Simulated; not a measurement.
# Li11: results and run times by method

Li11 has 11 atoms, and is taken here with a charge of +1 and with spin multiplicity 3, which need not be its ground state. A run at the PBE0/def2-TZVP level (154 basis functions) needed 14 s, on 4 threads of an Arm Neoverse V1. Every run below took under a minute.

Neighbour distances: Li–Li 2.69 to 3.17 Å. No bond of normal length joins Li10 and Li, which come within 3.22 Å. Single points, computed with an electronic-structure code. Settings: def2-TZVP (154 functions); unrestricted; no search from other starts. Hardware for each run: 4 threads of an Arm Neoverse V1.

| Method | Energy (hartree) | Wall time | Notes |
| --- | --- | --- | --- |
| PBE | −82.31949 | 8.0 s | started from an earlier run |
| r²SCAN | −82.50691 | 16 s | started from an earlier run |
| PBE0 | −82.36362 | 14 s |  |

No ratio to PBE is drawn for r²SCAN or PBE0, because of different settings or a start from an earlier run.

The PBE0 run was launched with `dft run in.yaml --threads 4 --pin off --events-out ev --progress --plain --max-ram 3916MiB`.

Times are wall-clock times, each measured once on a shared host, where other jobs can slow it. The program was a development build of December 2026, and later builds may differ in speed. The results hold for the settings shown, and need not be converged.
